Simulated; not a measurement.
# The cost of calculations on CH7BrGeSi

CH7BrGeSi has 11 atoms, and is taken here as neutral and with spin multiplicity 1. A run at the r²SCAN-D4/def2-SVP level (131 basis functions) finished in 3.3 s, on 2 threads of an Arm Neoverse V2.

Neighbour distances include: Ge–Br 2.36 Å, Ge–C 2.04 Å, Si–C 1.90 Å, Si–H 1.46 to 1.47 Å. No bond of normal length joins CH5BrGeSi, H and H, which come within 0.79 Å. Single points, computed with an electronic-structure code. Each one ran with 2 threads of an Arm Neoverse V2.

| Method | Basis | Energy (hartree) | Wall time | Notes |
| --- | --- | --- | --- | --- |
| r²SCAN-D4 | def2-SVP (131 functions) | −4982.20010 | 3.3 s | no search from other starts |
| HF | STO-3G (57 functions) | −4923.47880 | 0.38 s |  |

No ratio is drawn from the two times, since the runs differ in settings.

The r²SCAN-D4/def2-SVP run was launched with `dft run input.yaml --threads 2 --pin off --max-ram 4350MiB --events-out events.jsonl --progress --plain --runs-dir runs`.

Each time is the wall time of a single run on a host shared with other jobs, which makes it rough. The times of the program are those of a development build of December 2026. Unless noted, its times include a search for a lower state from other starts. Results belong to these settings; their convergence is not shown here.
